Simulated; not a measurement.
# AlSi2H3F2: results and run times by method

AlSi2H3F2 has 8 atoms, and is taken here as neutral and with spin multiplicity 1. A run at the r²SCAN-D4/def2-SVP level (97 basis functions) finished in 1.9 s, on 1 thread of an Intel Xeon 6975P-C (Granite Rapids). Every run below took under ten seconds.

Neighbour distances include: Si–Si 2.31 Å, Al–Si 2.43 to 2.60 Å, Si–F 1.63 Å, Al–F 1.66 Å. Single points, run with an electronic-structure code. Each one ran with 1 thread of an Intel Xeon 6975P-C (Granite Rapids).

| Method | Basis | Energy (hartree) | HOMO–LUMO gap (eV) | Wall time | Notes |
| --- | --- | --- | --- | --- | --- |
| r²SCAN-D4 | def2-SVP (97 functions) | −1022.37511 | 2.06 | 1.9 s | no search from other starts |
| HF | STO-3G (40 functions) | −1007.97899 | – | 0.24 s |  |

No ratio is drawn from the two times, since the runs differ in settings.

The r²SCAN-D4/def2-SVP run was launched with `dft run input.yaml --threads 1 --pin off --max-ram 2610MiB --events-out events.jsonl --progress --plain --runs-dir runs`.

Times are wall-clock times, each measured once on a shared host, where other jobs can slow it. The times of the program are those of a development build of December 2026. Unless noted, its times include a search for a lower state from other starts. The results hold for the settings shown, and need not be converged.
